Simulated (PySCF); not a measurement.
# C7H8FN: results and run times by method

C7H8FN (SMILES Cc1ccc(N)c(F)c1) has 17 atoms, and is taken here as neutral and with spin multiplicity 1. An NMR calculation at the PBE0/pcseg-1 level (166 basis functions) took 28 s in PySCF, on 1 thread of an Intel Xeon at 2.7 GHz.

Neighbour distances include: C–F 1.36 Å, C–N 1.38 Å, C–C 1.38 to 1.50 Å, N–H 1.01 Å. NMR calculations, computed with PySCF 2.14.0 (with in-house routines). Settings: density fitting. Hardware for each run: 1 thread of an Intel Xeon at 2.7 GHz.

| Method | Basis | Mean C shielding (ppm) | Mean H shielding (ppm) | HOMO–LUMO gap (eV) | Wall time | Notes |
| --- | --- | --- | --- | --- | --- | --- |
| BHandHLYP | def2-SVP (166 functions) | 83.4 | 27.87 | 7.71 | 34 s | also field gradients |
| PBE0 | pcseg-1 (166 functions) | 78.8 | 27.54 | 5.76 | 28 s |  |
| X3LYP | pcSseg-0 (97 functions) | 68.8 | 29.12 | 5.58 | 17 s | continuum solvent, cyclohexane; also field gradients |

No ratio to BHandHLYP/def2-SVP is drawn for PBE0/pcseg-1 or X3LYP/pcSseg-0, since the runs differ in settings.

Times are wall-clock times, each measured once on a host shared with other jobs, which makes it rough. Results belong to these settings; their convergence is not shown here.
